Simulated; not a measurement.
# LaF3: results and run times by method

The system is a periodic cell of composition LaF3. A relaxation of cell and atoms at the r²SCAN+rVV10 level (8 atoms, 4×4×4 k mesh) needed 43 s, on 2 threads of an AMD EPYC 7R13 (Zen 3).

Starting cell: 8 atoms, edges of 6.571 Å, angles of 59.8°, 24.99 Å³ per atom. Relaxation of cell and atoms, run with an electronic-structure code. Settings: plane waves to 500 eV with PAW; a 4×4×4 k mesh; no spin polarisation. r²SCAN+rVV10 took 43 s on 2 threads of an AMD EPYC 7R13 (Zen 3). Result: relaxed volume 25.39 Å³/atom, gap 7.40 eV.

Starting cell: 8 atoms, space group R-3, edges of 5.648 Å, angles of 53.9°, 13.66 Å³ per atom. Relaxation of cell and atoms, computed with an electronic-structure code. Settings: plane waves to 420 eV with PAW; a 6×6×6 k mesh; no spin polarisation. PBEsol took 2.3 min on 2 threads of an AMD EPYC 7R13 (Zen 3). Result: relaxed volume 13.85 Å³/atom, gap 5.81 eV.

The r²SCAN+rVV10 run was launched with `dft run input.yaml --threads 2 --pin off --max-ram 29491MiB --backend cpu --events-out ev --progress --plain --runs-dir out`.

Each time is the wall time of a single run on a shared host, where other jobs can slow it. The times of the program are those of a development build of December 2026. Gaps are read on the k mesh, which can miss the band edges. Results belong to these settings; their convergence is not shown here.
